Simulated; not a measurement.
# Timings for C3H8N2: PBE, CCSD(T) and more

C3H8N2 (SMILES CCC(=N)N) has 13 atoms, and is taken here as neutral and with spin multiplicity 1. A run at the CCSD(T)/def2-TZVPP level (267 basis functions) took 2.2 min, on 4 threads of an AMD EPYC 7B13 (Zen 3). Every run below took under five minutes.

Neighbour distances: C–N 1.27 to 1.37 Å, C–C 1.51 to 1.52 Å, N–H 1.00 to 1.02 Å, C–H 1.09 to 1.10 Å. Single points, run with an electronic-structure code. Hardware for each run: 4 threads of an AMD EPYC 7B13 (Zen 3).

| Method | Basis | Energy (hartree) | Correlation energy (hartree) | HOMO–LUMO gap (eV) | Dipole (D) | Wall time | Notes |
| --- | --- | --- | --- | --- | --- | --- | --- |
| PBE-D4 | def2-TZVPP (267 functions) | −228.44577 | – | 5.26 | 2.78 | 2.1 s | also forces |
| r²SCAN-D4 | def2-TZVPP (267 functions) | −228.59898 | – | 5.88 | 2.88 | 3.4 s | also forces |
| B3LYP-D4 | def2-TZVPP (267 functions) | −228.75392 | – | 6.91 | 2.88 | 3.5 s | also forces |
| PBE0-D4 | def2-TZVPP (267 functions) | −228.46670 | – | 7.46 | – | 2.1 s |  |
| ωB97X-V | def2-TZVPP (267 functions) | −228.66272 | – | 11.77 | – | 5.0 s |  |
| B2PLYP | def2-TZVPP (267 functions) | −228.53333 | – | – | – | 4.4 s | 5 frozen orbitals |
| MP2 | def2-QZVPP (525 functions) | −228.25168 | −0.98871 | – | – | 22 s | 5 frozen orbitals |
| CCSD(T) | def2-TZVPP (267 functions) | −228.25753 | −1.00540 | – | – | 2.2 min | 5 frozen orbitals |

With matching settings and hardware, r²SCAN-D4/def2-TZVPP took about 1.6 times as long as PBE-D4/def2-TZVPP, and B3LYP-D4/def2-TZVPP about 1.7 times. No ratio to PBE-D4/def2-TZVPP is drawn for the other higher levels, since the runs differ in settings.

The CCSD(T)/def2-TZVPP run was launched with `dft run in.yaml --threads 4 --pin off --events-out ev --progress --plain --max-ram 10444MiB`.

Times are wall-clock times, each measured once on a host shared with other jobs, which makes it rough. The times of the program are those of a development build of December 2026. Unless noted, its times include a search for a lower state from other starts. The results hold for the settings shown, and need not be converged.
